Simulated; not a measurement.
# WN2H2F2: results and run times by method

WN2H2F2 has 7 atoms, and is taken here with a charge of +1 and with spin multiplicity 2. A run at the CCSD/def2-SVP level (98 basis functions) finished in 3.7 min, on 1 thread of an Arm Neoverse V2. Every run below took under five minutes.

Neighbour distances: W–F 1.87 Å, W–N 1.74 Å, N–H 1.01 Å. Single points, computed with an electronic-structure code. Settings: def2-SVP (98 functions); unrestricted; core potential. Each run used 1 thread of an Arm Neoverse V2.

| Method | Energy (hartree) | Correlation energy (hartree) | Wall time | Notes |
| --- | --- | --- | --- | --- |
| PBE | −376.77207 | – | 27 s |  |
| SVWN5 | −374.78622 | – | 13 s |  |
| HF | −374.83640 | – | 14 s |  |
| MP2 | −375.83114 | −0.99474 | 13 s | 4 frozen orbitals |
| CCSD | −375.84586 | −1.00946 | 3.7 min | 4 frozen orbitals |

No ratio to PBE is drawn for MP2 or CCSD, because of different settings or searches for a lower state. ⟨S²⟩ of the unrestricted determinant reaches 1.24, against 0.75 for a pure spin state. MP2 gives 99 % of the correlation energy of CCSD.

Another geometry was used too. Neighbour distances: W–F 1.89 Å, W–N 1.76 Å, N–H 1.02 Å. Single points, run with an electronic-structure code. Settings: def2-TZVP (176 functions); unrestricted; no search from other starts; core potential; started from an earlier run. Each one ran with 4 threads of an Arm Neoverse V2.

| Method | Energy (hartree) | Wall time |
| --- | --- | --- |
| PBE-D4 | −377.17030 | 3.3 s |
| r²SCAN-D4 | −377.32577 | 7.5 s |
| PBE0-D4 | −377.08271 | 5.5 s |

No ratio to PBE-D4 is drawn for r²SCAN-D4 or PBE0-D4, because of a start from an earlier run.

The CCSD/def2-SVP run was launched with `dft run in.yaml --threads 1 --pin off --max-ram 2610MiB --events-out events.jsonl --progress --plain --runs-dir runs`.

Each time is the wall time of a single run on a shared host, where other jobs can slow it. The program was a development build of December 2026, and later builds may differ in speed. Unless noted, its times include a search for a lower state from other starts. The results hold for the settings shown, and need not be converged.
